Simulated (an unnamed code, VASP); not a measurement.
# The cost of calculations on In5P5

The system is a slab of composition In5P5. A run at the HSE06 level (10 atoms, 4×4×1 k mesh) took 12 min in the unnamed code, on 4 threads of an Intel Xeon at 2.3 GHz.

Cell: 10 atoms, edges of 5.879, 4.157 and 24.760 Å, angles of 90°. Single point, run with the unnamed code. Settings: plane waves to 420 eV with PAW (an earlier set); a 4×4×1 k mesh; no spin polarisation. HSE06 took 12 min on 4 threads of an Intel Xeon at 2.3 GHz. Result: gap 1.66 eV.

Another structure of this composition, at the start: 10 atoms, edges of 5.861, 4.144 and 24.289 Å, angles of 90°. Relaxation of the atoms, computed with VASP 6.6.1. Settings: plane waves to 520 eV with PAW (In_d, P); a 4×6×1 k mesh; no spin polarisation. PBEsol result: gap 0.97 eV.

The HSE06 run was launched with `dft run input.yaml --threads 4 --pin off --max-ram 7168MiB --backend cpu --events-out ev --progress --plain --runs-dir out`.

Each time is the wall time of a single run on a host shared with other jobs, which makes it rough. The times of the unnamed code are those of a development build of December 2026. Gaps lie between the cell's highest filled and lowest empty level on the k mesh. Results belong to these settings; their convergence is not shown here.
